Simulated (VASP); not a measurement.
The cost of calculations on Na

The system is a periodic cell of composition Na. A run at the r²SCAN level (1 atom, 1×1×1 k mesh) finished in 3.8 min in VASP, with 1 MPI rank on an Intel Xeon.

Cell: 1 atom, edges of 10.000, 10.300 and 10.600 Å, angles of 90°. Single point with populations, computed with VASP 6.6.1. Settings: plane waves to 440 eV with PAW (Na_pv); a 1×1×1 k mesh; spin-polarised. r²SCAN took 3.8 min with 1 MPI rank on an Intel Xeon. Result: gap 1.22 eV, net moment 1.00 μB.

The time of r²SCAN includes a first step with PBE, which took 61 s.

Another structure of this composition: 1 atom, edges of 8.000, 8.000 and 6.000 Å, angles of 90°. Single point with populations, run with VASP 6.6.1. Settings: plane waves to 400 eV with PAW (Na_pv); a 1×1×4 k mesh; spin-polarised. PBE took 52 s with 1 MPI rank on an Intel Xeon. Result: gap 1.30 eV, net moment 1.00 μB.

Each step of the r²SCAN run was launched with:
    mpirun -np 1 vasp_gam > vasp.out

Each time is the wall time of a single run on a host shared with other jobs, which makes it rough. Gaps lie between the cell's highest filled and lowest empty level on the k mesh. The 1×1×4 mesh is coarse, and a denser one would cost more. Results belong to these settings; their convergence is not shown here.
